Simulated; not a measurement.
# The cost of calculations on BSi3H8Cl

BSi3H8Cl (SMILES [SiH3][SiH]([SiH3])BCl) has 13 atoms, and is taken here as neutral and with spin multiplicity 1. A run at the CCSD(T)/def2-TZVPP level (311 basis functions) needed 16 min, on 4 threads of an Arm Neoverse V1.

Neighbour distances include: Si–Si 2.34 Å, B–Cl 1.74 Å, B–Si 2.00 Å, Si–H 1.49 Å. Single points, run with an electronic-structure code. Each one ran with 4 threads of an Arm Neoverse V1.

| Method | Basis | Energy (hartree) | Correlation energy (hartree) | HOMO–LUMO gap (eV) | Dipole (D) | Wall time | Notes |
| --- | --- | --- | --- | --- | --- | --- | --- |
| BLYP-D4 | def2-TZVPP (311 functions) | −1358.38168 | – | 3.45 | – | 3.9 s |  |
| revPBE-D4 | def2-TZVPP (311 functions) | −1358.15994 | – | 3.43 | – | 3.7 s |  |
| B97M-V | def2-TZVPP (311 functions) | −1358.07447 | – | 3.91 | – | 14 s |  |
| r²SCAN-D4 | def2-TZVPP (311 functions) | −1358.27206 | – | 3.86 | 0.49 | 8.5 s | also forces |
| HSE06-D4 | def2-TZVPP (311 functions) | −1357.82143 | – | 4.67 | – | 6.5 s |  |
| PBE0-D4 | def2-TZVPP (311 functions) | −1357.85242 | – | 5.44 | – | 6.5 s |  |
| r²SCANh-D4 | def2-TZVPP (311 functions) | −1358.26627 | – | 4.61 | – | 10 s |  |
| B2PLYP | def2-TZVPP (311 functions) | −1357.86822 | – | – | – | 11 s | 21 frozen orbitals |
| MP2 | def2-QZVPP (577 functions) | −1356.46776 | −0.72089 | – | – | 37 s | 21 frozen orbitals |
| RPA@PBE | def2-TZVPP (311 functions) | −1356.89918 | −1.26754 | – | – | 8.5 s | 21 frozen orbitals |
| CCSD(T) | def2-TZVPP (311 functions) | −1356.49311 | −0.78638 | – | – | 16 min | 21 frozen orbitals |

At the same numerical settings on the same kind of machine, B2PLYP/def2-TZVPP took about 2.9 times as long as BLYP-D4/def2-TZVPP, RPA@PBE/def2-TZVPP about 2.2 times and CCSD(T)/def2-TZVPP about 250 times. No ratio to BLYP-D4/def2-TZVPP is drawn for r²SCAN-D4/def2-TZVPP or MP2/def2-QZVPP, since the runs differ in settings.

The CCSD(T)/def2-TZVPP run was launched with `dft run in.yaml --threads 4 --pin off --events-out ev --progress --plain --max-ram 10444MiB`.

Each time is the wall time of a single run on a host shared with other jobs, which makes it rough. The program was a development build of December 2026, and later builds may differ in speed. Unless noted, its times include a search for a lower state from other starts. The results hold for the settings shown, and need not be converged.
